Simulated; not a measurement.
# BeRh5 at 2 levels of theory: results, times and hardware

The system is a crystal of composition BeRh5. A run at the r²SCAN level (6 atoms, 14×14×4 k mesh) took 5.5 min, on 1 thread of an AMD EPYC (Zen 3). Every run below took under ten minutes.

Cell: 6 atoms, space group P4/mmm, edges of 2.729, 2.729 and 10.437 Å, angles of 90°, 12.95 Å³ per atom. Single points with forces, stress, bands on a path, DOS, Bader charges, populations and fields on a grid, run with an electronic-structure code. Settings: a 14×14×4 k mesh; no spin polarisation. Each one ran with 1 thread of an AMD EPYC (Zen 3).
- PBE (plane waves to 420 eV with PAW): 3.5 min; no gap, pressure 0.0 GPa, largest force 0.006 eV/Å
- r²SCAN (plane waves to 500 eV with PAW): 5.5 min; no gap, pressure −5.5 GPa, largest force 0.081 eV/Å

No ratio is drawn from the two times, since the runs differ in settings.

The r²SCAN run was launched with `dft run input.yaml --threads 1 --pin off --max-ram 2560MiB --backend cpu --events-out ev --progress --plain --runs-dir out`.

Each time is the wall time of a single run on a shared host, where other jobs can slow it. The times of the program are those of a development build of December 2026. Results belong to these settings; their convergence is not shown here.
